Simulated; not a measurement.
How long does CCSD(T) take for Al2O3?

Al2O3 has 5 atoms, and is taken here with a charge of −1 and with spin multiplicity 2. A run at the CCSD(T)/def2-TZVPPD level (216 basis functions) took 16 min, on 4 threads of an Arm Neoverse V1, building on an earlier run.

Neighbour distances: Al–O 1.68 to 2.02 Å, O–O 1.59 Å. Single points, run with an electronic-structure code. Settings: unrestricted; no search from other starts; started from an earlier run. Each one ran with 4 threads of an Arm Neoverse V1.

Method     Basis                        Energy (hartree)  Correlation energy (hartree)  Wall time  Notes
LDA        def2-TZVPD (206 functions)   −707.02043        –                             3.2 s
PBE-D4     def2-TZVPD (206 functions)   −710.20796        –                             3.7 s      also forces
r²SCAN-D4  def2-TZVPD (206 functions)   −710.52960        –                             15 s
PBE0-D4    def2-TZVPD (206 functions)   −710.21638        –                             4.9 s
ωB97X-V    def2-TZVPD (206 functions)   −710.51314        –                             11 s
B2PLYP     def2-TZVPD (206 functions)   −710.32598        –                             7.5 s      13 frozen orbitals
MP2        def2-TZVPD (206 functions)   −709.36921        −0.83525                      5.5 s      13 frozen orbitals
CCSD(T)    def2-TZVPPD (216 functions)  −709.44207        −0.90760                      16 min     13 frozen orbitals

No ratio to PBE-D4/def2-TZVPD is drawn for the higher levels, since the runs differ in settings. The highest filled level lies above zero in at least one run, where the extra charge is then held only by the finite basis. ⟨S²⟩ of the unrestricted determinant reaches 1.04, against 0.75 for a pure spin state. The T1 diagnostic reaches 0.048, so coupled cluster is less dependable here than usual.

The CCSD(T)/def2-TZVPPD run was launched with:
    dft run in.yaml --threads 4 --pin off --events-out ev --progress --plain --max-ram 4787MiB

Times are wall-clock times, each measured once on a host shared with other jobs, which makes it rough. The program was a development build of December 2026, and later builds may differ in speed. The results hold for the settings shown, and need not be converged.
